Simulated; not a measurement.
# CH5LiOSi2: results and run times by method

CH5LiOSi2 has 10 atoms, and is taken here as neutral and with spin multiplicity 1. A run at the CCSD(T)/def2-SVP level (98 basis functions) finished in 4.5 s, on 2 threads of an Arm Neoverse V2. Every run below took under ten seconds.

Neighbour distances include: Si–O 1.59 Å, Si–C 1.73 to 1.81 Å, Li–Si 2.84 Å, Li–O 1.70 Å. Single points, computed with an electronic-structure code. Each run used 2 threads of an Arm Neoverse V2.

| Method | Basis | Energy (hartree) | Correlation energy (hartree) | HOMO–LUMO gap (eV) | Dipole (D) | Wall time | Notes |
| --- | --- | --- | --- | --- | --- | --- | --- |
| PBE0 | def2-TZVPD (225 functions) | −702.57930 | – | 4.85 | 3.81 | 7.5 s | also forces |
| MP2 | def2-TZVPP (235 functions) | −701.78230 | −0.69183 | – | – | 3.9 s | 12 frozen orbitals |
| CCSD(T) | def2-SVP (98 functions) | −701.31917 | −0.58602 | – | – | 4.5 s | 12 frozen orbitals |

No ratio to PBE0/def2-TZVPD is drawn for MP2/def2-TZVPP or CCSD(T)/def2-SVP, since the runs differ in settings.

Another geometry was used too. Neighbour distances include: Si–O 1.56 Å, Si–C 1.79 to 1.82 Å, Li–Si 2.96 Å, Li–O 1.70 Å. Single point, run with an electronic-structure code. Settings: def2-SVP (98 functions); no search from other starts. r²SCAN-D4 took 1.8 s on 2 threads of an Arm Neoverse V2. Result: energy −702.49696 hartree.

The CCSD(T)/def2-SVP run was launched with `dft run input.yaml --threads 2 --pin off --max-ram 4350MiB --events-out events.jsonl --progress --plain --runs-dir runs`.

Times are wall-clock times, each measured once on a host shared with other jobs, which makes it rough. The program was a development build of December 2026, and later builds may differ in speed. Unless noted, its times include a search for a lower state from other starts. The results hold for the settings shown, and need not be converged.
